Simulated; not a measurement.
# What r²SCAN and B3LYP5 cost for CH5AlOTe

CH5AlOTe has 9 atoms, and is taken here with a charge of +1 and with spin multiplicity 2. A run at the B3LYP5/def2-TZVPP level (224 basis functions) needed 20 s, on 4 threads of an Arm Neoverse V2. Every run below took under a minute.

Neighbour distances include: Al–Te 2.98 Å, C–Te 2.19 Å, Al–O 1.70 Å, Al–C 1.95 Å. Single points, run with an electronic-structure code. Settings: def2-TZVPP (224 functions); core potential. Each one ran with 4 threads of an Arm Neoverse V2.

| Method | Energy (hartree) | Wall time | Notes |
| --- | --- | --- | --- |
| r²SCAN-D4 | −626.60889 | 13 s | restricted open-shell; also forces |
| B3LYP5 | −626.49856 | 20 s | unrestricted |

No ratio is drawn from the two times, since the runs differ in settings.

The B3LYP5 run was launched with `dft run in.yaml --threads 4 --pin off --events-out ev --progress --plain --max-ram 10444MiB`.

Each time is the wall time of a single run on a host shared with other jobs, which makes it rough. The times of the program are those of a development build of December 2026. Unless noted, its times include a search for a lower state from other starts. The results hold for the settings shown, and need not be converged.
